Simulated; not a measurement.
# Timings for CH2FSi2: HF and r²SCAN

CH2FSi2 (SMILES F[SiH]C=[Si]) has 6 atoms, and is taken here as neutral and with spin multiplicity 2. A run at the r²SCAN-D4/def2-SVP level (74 basis functions) finished in 5.4 s, on 1 thread of an Arm Neoverse V1. Every run below took under ten seconds.

Neighbour distances: Si–F 1.65 Å, Si–C 1.80 to 1.82 Å, Si–H 1.45 Å, C–H 1.08 Å. Single points, run with an electronic-structure code. Settings: unrestricted. Each run used 1 thread of an Arm Neoverse V1.

| Method | Basis | Energy (hartree) | Wall time | Notes |
| --- | --- | --- | --- | --- |
| r²SCAN-D4 | def2-SVP (74 functions) | −717.66317 | 5.4 s | no search from other starts |
| HF | STO-3G (30 functions) | −707.68626 | 0.78 s |  |

No cost ratio is given, since the runs differ in settings. ⟨S²⟩ of the unrestricted determinant reaches 1.29, against 0.75 for a pure spin state.

The r²SCAN-D4/def2-SVP run was launched with `dft run input.yaml --threads 1 --pin off --max-ram 2610MiB --events-out events.jsonl --progress --plain --runs-dir runs`.

Times are wall-clock times, each measured once on a host shared with other jobs, which makes it rough. The times of the program are those of a development build of December 2026. Unless noted, its times include a search for a lower state from other starts. The results hold for the settings shown, and need not be converged.
